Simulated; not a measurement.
# The cost of calculations on H3S3O

H3S3O (SMILES S.[O-][SH+][S-]) has 7 atoms, and is taken here with a charge of −1 and with spin multiplicity 1. A run at the r²SCAN-D4/def2-SVPD level (128 basis functions) finished in 2.4 s, on 2 threads of an Arm Neoverse V1.

Neighbour distances: S–S 1.98 Å, S–O 1.50 Å, S–H 1.32 to 1.46 Å. No bond of normal length joins HS2O and H2S, which come within 1.66 Å. Single points, computed with an electronic-structure code. Each run used 2 threads of an Arm Neoverse V1.
- r²SCAN-D4 (def2-SVPD, 128 functions; no search from other starts): 2.4 s; energy −1271.10764 hartree
- HF (STO-3G, 35 functions): 0.12 s; energy −1254.76171 hartree

No cost ratio is given, since the runs differ in settings.

The r²SCAN-D4/def2-SVPD run was launched with `dft run input.yaml --threads 2 --pin off --max-ram 4350MiB --events-out events.jsonl --progress --plain --runs-dir runs`.

Each time is the wall time of a single run on a shared host, where other jobs can slow it. The program was a development build of December 2026, and later builds may differ in speed. Unless noted, its times include a search for a lower state from other starts. The results hold for the settings shown, and need not be converged.
